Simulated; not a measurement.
C4H15GeNSi at 2 levels of theory: results, times and hardware

C4H15GeNSi has 22 atoms, and is taken here with a charge of +1 and with spin multiplicity 2. A run at the r²SCANh/aug-pcseg-2 level (684 basis functions) needed 8.0 s, on one NVIDIA H100 GPU and 4 threads of an AMD EPYC 7R13 (Zen 3). Every run below took under ten seconds.

Neighbour distances include: Ge–N 1.85 Å, Si–N 1.73 Å, C–N 1.48 Å, C–C 1.53 Å. Single points with forces, run with an electronic-structure code. Each run used one NVIDIA H100 GPU and 4 threads of an AMD EPYC 7R13 (Zen 3).

Method        Basis                        Energy (hartree)  Wall time  Notes
r²SCAN+rVV10  cc-pVTZ (437 functions)      −2582.23224       8.5 s      restricted open-shell
r²SCANh       aug-pcseg-2 (684 functions)  −2582.35253       8.0 s      unrestricted

No ratio is drawn from the two times, since the runs differ in settings.

The r²SCANh/aug-pcseg-2 run was launched with:
    dft run in.yaml --threads 4 --pin off --events-out ev --progress --plain --max-ram 66560MiB --backend cuda --devices 0, --max-vram 37GiB

Each time is the wall time of a single run on a host shared with other jobs, which makes it rough. Other jobs may have used the GPU too. The program was a development build of December 2026, and later builds may differ in speed. Unless noted, its times include a search for a lower state from other starts. The results hold for the settings shown, and need not be converged.
